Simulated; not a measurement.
# How long does HSE06 take for Ti3SnO8?

The system is a periodic cell of composition Ti3SnO8. A run at the HSE06 level (72 atoms, 1×1×1 k mesh) needed 4.9 min, on 7 threads of an Arm Neoverse V2.

Cell: 72 atoms, space group P1, edges of 9.293, 9.300 and 9.031 Å, angles of 90°, 10.84 Å³ per atom. Single point with forces, populations and analysis of states, run with an electronic-structure code. Settings: plane waves to 420 eV with PAW; a 1×1×1 k mesh; no spin polarisation. HSE06 took 4.9 min on 7 threads of an Arm Neoverse V2. Result: gap 3.69 eV, largest force 0.315 eV/Å.

Starting cell: 72 atoms, space group P1, edges of 9.272, 9.272 and 9.022 Å, angles of 90°, 10.77 Å³ per atom. Relaxation of the atoms and part of the cell, computed with an electronic-structure code. Further output: populations. Settings: plane waves to 420 eV with PAW; a 1×1×1 shifted k mesh; no spin polarisation; symmetry off. PBEsol took 3.1 min on 7 threads of an Arm Neoverse V2. Result: relaxed volume 10.84 Å³/atom, gap 2.32 eV.

Each time is the wall time of a single run on a host shared with other jobs, which makes it rough. The times of the program are those of a development build of December 2026. Gaps are read on the k mesh, which can miss the band edges. The results hold for the settings shown, and need not be converged.
